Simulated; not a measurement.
# The cost of calculations on CH5ClGeSe

CH5ClGeSe (SMILES Cl[CH2][GeH2][SeH]) has 9 atoms, and is taken here as neutral and with spin multiplicity 1. A run at the CCSD(T)/def2-TZVPP level (239 basis functions) finished in 4.3 min, on 4 threads of an Arm Neoverse V1. Every run below took under five minutes.

Neighbour distances include: Ge–Se 2.35 Å, Ge–C 1.97 Å, C–Cl 1.78 Å, Se–H 1.47 Å. Single points, run with an electronic-structure code. Each one ran with 4 threads of an Arm Neoverse V1.

| Method | Basis | Energy (hartree) | Correlation energy (hartree) | HOMO–LUMO gap (eV) | Dipole (D) | Wall time | Notes |
| --- | --- | --- | --- | --- | --- | --- | --- |
| PBE-D4 | def2-TZVPP (239 functions) | −4979.00600 | – | 4.73 | 2.22 | 2.9 s | also forces |
| r²SCAN-D4 | def2-TZVPP (239 functions) | −4979.84862 | – | 5.27 | 2.39 | 6.5 s | also forces |
| B3LYP-D4 | def2-TZVPP (239 functions) | −4980.03627 | – | 6.25 | 2.31 | 6.5 s | also forces |
| PBE0-D4 | def2-TZVPP (239 functions) | −4979.18317 | – | 6.76 | – | 4.4 s |  |
| ωB97X-V | def2-TZVPP (239 functions) | −4979.43330 | – | 11.10 | – | 10 s |  |
| B2PLYP | def2-TZVPP (239 functions) | −4979.00349 | – | – | – | 7.5 s | 24 frozen orbitals |
| MP2 | def2-QZVPP (455 functions) | −4977.14117 | −1.49722 | – | – | 28 s | 24 frozen orbitals |
| CCSD(T) | def2-TZVPP (239 functions) | −4976.51559 | −0.97552 | – | – | 4.3 min | 24 frozen orbitals |

On like hardware and at like settings, r²SCAN-D4/def2-TZVPP took about 2.3 times as long as PBE-D4/def2-TZVPP, and B3LYP-D4/def2-TZVPP about 2.3 times. No ratio to PBE-D4/def2-TZVPP is drawn for the other higher levels, since the runs differ in settings.

The CCSD(T)/def2-TZVPP run was launched with `dft run in.yaml --threads 4 --pin off --events-out ev --progress --plain --max-ram 10444MiB`.

Times are wall-clock times, each measured once on a host shared with other jobs, which makes it rough. The times of the program are those of a development build of December 2026. Unless noted, its times include a search for a lower state from other starts. The results hold for the settings shown, and need not be converged.
